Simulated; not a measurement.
# CHBF2O at 2 levels of theory: results, times and hardware

CHBF2O (SMILES FC1(F)BO1) has 6 atoms, and is taken here as neutral and with spin multiplicity 1. A run at the r²SCAN-D4/def2-SVP level (75 basis functions) took 1.7 s, on 2 threads of an Intel Xeon at 2.5 GHz (Skylake/Cascade Lake).

Neighbour distances include: C–F 1.34 to 1.35 Å, C–O 1.40 Å, B–O 1.33 Å, B–C 1.50 Å. Single points, computed with an electronic-structure code. Each one ran with 2 threads of an Intel Xeon at 2.5 GHz (Skylake/Cascade Lake).
- r²SCAN-D4 (def2-SVP, 75 functions; no search from other starts): 1.7 s; energy −338.02961 hartree
- HF (STO-3G, 26 functions): 0.31 s; energy −332.26871 hartree

No cost ratio is given, since the runs differ in settings.

The r²SCAN-D4/def2-SVP run was launched with `dft run input.yaml --threads 2 --pin off --max-ram 4350MiB --events-out events.jsonl --progress --plain --runs-dir runs`.

Times are wall-clock times, each measured once on a host shared with other jobs, which makes it rough. The program was a development build of December 2026, and later builds may differ in speed. Unless noted, its times include a search for a lower state from other starts. Results belong to these settings; their convergence is not shown here.
